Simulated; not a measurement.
# The cost of calculations on C6H3NOSe

C6H3NOSe (SMILES N#Cc1c[se]ccc1=O) has 12 atoms, and is taken here as neutral and with spin multiplicity 3, which need not be its ground state. A run at the PBE0/def2-SVPD level (228 basis functions) needed 29 s, on 4 threads of an Arm Neoverse V1.

Neighbour distances include: C–Se 1.86 to 1.88 Å, C–O 1.22 Å, C–N 1.16 Å, C–C 1.35 to 1.49 Å. Single point, run with an electronic-structure code. Settings: def2-SVPD (228 functions); unrestricted. PBE0 took 29 s on 4 threads of an Arm Neoverse V1. Result: energy −2760.57502 hartree.

Another geometry was used too. Neighbour distances include: C–Se 1.85 to 1.86 Å, C–O 1.22 Å, C–N 1.15 Å, C–C 1.34 to 1.48 Å. Single point, run with an electronic-structure code. Settings: def2-SVP (159 functions); unrestricted; no search from other starts. r²SCAN-D4 took 14 s on 4 threads of an Arm Neoverse V1. Result: energy −2761.05207 hartree.

The PBE0/def2-SVPD run was launched with `dft run input.yaml --threads 4 --pin off --max-ram 7830MiB --events-out events.jsonl --progress --plain --runs-dir runs`.

Each time is the wall time of a single run on a host shared with other jobs, which makes it rough. The program was a development build of December 2026, and later builds may differ in speed. Unless noted, its times include a search for a lower state from other starts. The results hold for the settings shown, and need not be converged.
